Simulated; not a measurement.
# Timings for Ti16CN14: LDA, r²SCAN and more

The system is a supercell of composition Ti16CN14. A run at the r²SCAN level (31 atoms, 3×3×3 k mesh) needed 5.5 s, on 8 threads of an AMD EPYC 9R45 (Zen 5). Every run below took under ten seconds.

Cell: 31 atoms, edges of 7.355 Å, angles of 109.5°, 9.88 Å³ per atom. Single points with forces, run with an electronic-structure code. Settings: a 3×3×3 k mesh; no spin polarisation. Each run used 8 threads of an AMD EPYC 9R45 (Zen 5).

| Method | Basis | Gap (eV) | Largest force (eV/Å) | Wall time |
| --- | --- | --- | --- | --- |
| LDA | PAW (an earlier set), 420 eV | none | 0.343 | 2.3 s |
| PBEsol | PAW (an earlier set), 420 eV | none | 0.180 | 2.5 s |
| r²SCAN | PAW (an earlier set), 500 eV | none | 0.053 | 5.5 s |

No ratio to LDA is drawn for r²SCAN, since the runs differ in settings.

The r²SCAN run was launched with `dft run input.yaml --threads 8 --pin off --max-ram 18841MiB --backend cpu --events-out ev --progress --plain --runs-dir out`.

Each time is the wall time of a single run on a shared host, where other jobs can slow it. The times of the program are those of a development build of December 2026. Results belong to these settings; their convergence is not shown here.
